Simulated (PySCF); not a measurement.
# C6H6N2O2 at 2 levels of theory: results, times and hardware

C6H6N2O2 (SMILES CC(=O)Oc1cccnn1) has 16 atoms, and is taken here as neutral and with spin multiplicity 1. An NMR calculation at the PBE0/pcSseg-1 level (200 basis functions) needed 28 s in PySCF, on 1 thread of an AMD EPYC 7B13 (Zen 3). Every run below took under a minute.

Neighbour distances include: C–O 1.20 to 1.37 Å, N–N 1.30 Å, C–N 1.32 Å, C–C 1.38 to 1.50 Å. NMR calculation with field gradients, run with PySCF 2.14.0 (with in-house routines). Settings: pcSseg-1 (200 functions); density fitting. PBE0 took 28 s on 1 thread of an AMD EPYC 7B13 (Zen 3). Result: mean C shielding 57.3 ppm, mean H shielding 26.33 ppm, HOMO–LUMO gap 5.33 eV.

Another geometry was used too. Neighbour distances include: C–O 1.20 to 1.38 Å, N–N 1.32 Å, C–N 1.32 Å, C–C 1.38 to 1.51 Å. NMR calculation, computed with PySCF 2.14.0 (with in-house routines). Settings: pcSseg-1 (200 functions); density fitting; continuum solvent, dimethylsulfoxide. OLYP took 27 s on 1 thread of an AMD EPYC 7B13 (Zen 3). Result: mean C shielding 57.7 ppm, mean H shielding 26.11 ppm, HOMO–LUMO gap 3.23 eV.

Each time is the wall time of a single run on a host shared with other jobs, which makes it rough. The results hold for the settings shown, and need not be converged.
